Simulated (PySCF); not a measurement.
# AcH8O4: results and run times by method

AcH8O4 has 13 atoms, and is taken here with a charge of +3 and with spin multiplicity 1. A run at the TPSSh level (183 basis functions) finished in 34 s in PySCF, on 4 threads of an Intel Xeon Platinum 8259CL (Cascade Lake), building on an earlier run. Every run below took under a minute.

Neighbour distances: Ac–O 2.51 Å, O–H 0.98 Å. Single points with forces, run with PySCF 2.14.0. Settings: Ac Stuttgart RSC 1997 with ECP60, O def2-SVP, H def2-SVP (183 functions); density fitting; started from an earlier run. Each run used 4 threads of an Intel Xeon Platinum 8259CL (Cascade Lake).

| Method | Energy (hartree) | HOMO–LUMO gap (eV) | Wall time |
| --- | --- | --- | --- |
| BLYP | −680.07288 | 6.73 | 25 s |
| BP86 | −680.36126 | 6.91 | 23 s |
| r²SCAN | −680.13520 | 7.67 | 34 s |
| TPSSh | −680.05191 | 8.20 | 34 s |

No ratio to BLYP is drawn for r²SCAN or TPSSh, because of a start from an earlier run.

The TPSSh run was launched with `OMP_NUM_THREADS=4 python run.py`.

Each time is the wall time of a single run on a host shared with other jobs, which makes it rough. Results belong to these settings; their convergence is not shown here.
